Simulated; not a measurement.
# The cost of calculations on In14NO24

The system is a supercell of composition In14NO24 with a charge of −1 per cell. A run at the HSE06 level (39 atoms, 1×1×1 shifted k mesh) took 42 s, on 8 threads of an Arm Neoverse V2, building on an earlier run.

Cell: 39 atoms, edges of 8.910 Å, angles of 109.5°, 13.96 Å³ per atom. Single points with forces, computed with an electronic-structure code. Settings: a 1×1×1 shifted k mesh; no spin polarisation. Each run used 8 threads of an Arm Neoverse V2.
- PBE (plane waves to 420 eV with PAW (an earlier set); started from an earlier run; also populations and analysis of states): 2.9 s; gap 2.00 eV, largest force 0.031 eV/Å
- r²SCAN (plane waves to 500 eV with PAW (an earlier set)): 8.2 s; gap 2.27 eV, largest force 0.644 eV/Å
- HSE06 (plane waves to 420 eV with PAW (an earlier set); started from an earlier run; also populations and analysis of states): 42 s; gap 3.43 eV, largest force 1.628 eV/Å

No ratio to PBE is drawn for r²SCAN or HSE06, because of different settings or a start from an earlier run. From PBE to HSE06 the gap goes from 2.00 to 3.43 eV.

The HSE06 run was launched with `dft run input.yaml --threads 8 --pin off --max-ram 19783MiB --backend cpu --events-out ev --progress --plain --runs-dir out`.

Times are wall-clock times, each measured once on a shared host, where other jobs can slow it. The program was a development build of December 2026, and later builds may differ in speed. Gaps lie between the cell's highest filled and lowest empty level on the k mesh. The 1×1×1 mesh is coarse, and a denser one would cost more. The results hold for the settings shown, and need not be converged.
